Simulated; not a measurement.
The cost of calculations on CH4FNS

CH4FNS (SMILES CNSF) has 8 atoms, and is taken here as neutral and with spin multiplicity 1. A run at the r²SCAN-D4/def2-SVP level (80 basis functions) took 1.4 s, on 2 threads of an Arm Neoverse V1. Every run below took under ten seconds.

Neighbour distances include: S–F 1.71 Å, N–S 1.61 Å, C–N 1.45 Å, N–H 1.01 Å. Single points, run with an electronic-structure code. Hardware for each run: 2 threads of an Arm Neoverse V1.

Method     Basis                    Energy (hartree)  Wall time  Notes
r²SCAN-D4  def2-SVP (80 functions)  −592.85773        1.4 s      no search from other starts
HF         STO-3G (28 functions)    −584.62022        0.10 s

No ratio is drawn from the two times, since the runs differ in settings.

The r²SCAN-D4/def2-SVP run was launched with:
    dft run input.yaml --threads 2 --pin off --max-ram 4350MiB --events-out events.jsonl --progress --plain --runs-dir runs

Times are wall-clock times, each measured once on a host shared with other jobs, which makes it rough. The program was a development build of December 2026, and later builds may differ in speed. Unless noted, its times include a search for a lower state from other starts. The results hold for the settings shown, and need not be converged.
